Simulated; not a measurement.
# What r²SCAN and PBE0 cost for CH5AgSi

CH5AgSi (SMILES C[SiH2][Ag]) has 8 atoms, and is taken here as neutral and with spin multiplicity 3, which need not be its ground state. A run at the PBE0/def2-TZVPD level (165 basis functions) needed 12 s, on 1 thread of an Arm Neoverse V1. Every run below took under a minute.

Neighbour distances: Ag–Si 2.42 Å, Si–C 1.90 Å, Si–H 1.50 Å, C–H 1.10 Å. Single point, computed with an electronic-structure code. Settings: def2-TZVPD (165 functions); unrestricted; core potential. PBE0 took 12 s on 1 thread of an Arm Neoverse V1. Result: energy −477.35224 hartree.

Another geometry was used too. Neighbour distances: Ag–Si 2.47 Å, Si–C 1.93 Å, Si–H 1.49 to 1.50 Å, C–H 1.09 Å. Single point, run with an electronic-structure code. Settings: def2-SVP (88 functions); unrestricted; no search from other starts; core potential. r²SCAN-D4 took 5.7 s on 1 thread of an Arm Neoverse V1. Result: energy −477.34417 hartree.

The PBE0/def2-TZVPD run was launched with `dft run input.yaml --threads 1 --pin off --max-ram 2610MiB --events-out events.jsonl --progress --plain --runs-dir runs`.

Times are wall-clock times, each measured once on a shared host, where other jobs can slow it. The program was a development build of December 2026, and later builds may differ in speed. Unless noted, its times include a search for a lower state from other starts. Results belong to these settings; their convergence is not shown here.
